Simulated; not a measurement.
The cost of calculations on Ge2HO

Ge2HO has 4 atoms, and is taken here with a charge of +1 and with spin multiplicity 3, which need not be its ground state. A run at the CCSDT(Q)/cc-pVDZ level (73 basis functions) finished in 3.3 min, on 1 thread of an Arm Neoverse V2. Every run below took under five minutes.

Neighbour distances: Ge–O 1.74 to 1.80 Å, Ge–H 1.61 Å. Single points, computed with an electronic-structure code. Settings: cc-pVDZ (73 functions). Hardware for each run: 1 thread of an Arm Neoverse V2.

Method    Energy (hartree)  Correlation energy (hartree)  Wall time  Notes
LDA       −4222.59341       –                             2.4 s      unrestricted
PBE       −4228.75456       –                             5.5 s      unrestricted
r²SCAN    −4229.39274       –                             13 s       unrestricted
HF        −4225.83437       –                             13 s       unrestricted
B3LYP     −4229.54526       –                             7.0 s      unrestricted
PBE0      −4228.84435       –                             6.0 s      unrestricted
ωB97M-V   −4229.20067       –                             27 s       unrestricted
B2PLYP    −4228.56123       –                             9.0 s      29 frozen orbitals; unrestricted
MP2       −4260.42013       −0.31105                      1.4 s      29 frozen orbitals; restricted open-shell; no search from other starts; scalar-relativistic
RPA@PBE   −4226.30167       −0.53380                      8.0 s      29 frozen orbitals; unrestricted
CCSD(T)   −4226.17621       −0.34184                      31 s       29 frozen orbitals; unrestricted
CCSDT(Q)  −4226.17952       −0.34514                      3.3 min    29 frozen orbitals; unrestricted

No ratio to PBE is drawn for the higher levels, because of different settings or searches for a lower state. CCSDT(Q) lies 3.31 millihartree below CCSD(T). The T1 diagnostic reaches 0.052, so coupled cluster is less dependable here than usual.

The CCSDT(Q) run was launched with:
    dft run in.yaml --threads 1 --pin off --events-out ev --progress --plain --max-ram 2393MiB

Each time is the wall time of a single run on a shared host, where other jobs can slow it. The program was a development build of December 2026, and later builds may differ in speed. Unless noted, its times include a search for a lower state from other starts. The results hold for the settings shown, and need not be converged.
